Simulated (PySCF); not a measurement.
# Timings for ThNHO: BP86, PBE0 and more

ThNHO has 4 atoms, and is taken here as neutral and with spin multiplicity 1. A run at the PBE0 level (120 basis functions) needed 8.6 s in PySCF, on 2 threads of an Intel Xeon Platinum 8375C (Ice Lake), building on an earlier run. Every run below took under a minute.

Neighbour distances: Th–O 1.90 Å, Th–N 1.99 Å, N–H 1.02 Å. Single points with forces, run with PySCF 2.14.0. Settings: Th Stuttgart RSC 1997 with ECP60, O def2-SVP, N def2-SVP, H def2-SVP (120 functions); density fitting; started from an earlier run. Hardware for each run: 2 threads of an Intel Xeon Platinum 8375C (Ice Lake).
- BP86: 14 s; energy −538.38572 hartree, HOMO–LUMO gap 2.06 eV, dipole 5.59 D
- revPBE: 12 s; energy −538.22477 hartree, HOMO–LUMO gap 1.93 eV, dipole 5.60 D
- TPSS: 16 s; energy −538.07120 hartree, HOMO–LUMO gap 2.12 eV, dipole 5.75 D
- PBE0: 8.6 s; energy −538.02209 hartree, HOMO–LUMO gap 3.71 eV, dipole 6.15 D

No ratio to BP86 is drawn for TPSS or PBE0, because of a start from an earlier run.

The PBE0 run was launched with `OMP_NUM_THREADS=2 python run.py`.

Each time is the wall time of a single run on a shared host, where other jobs can slow it. The results hold for the settings shown, and need not be converged.
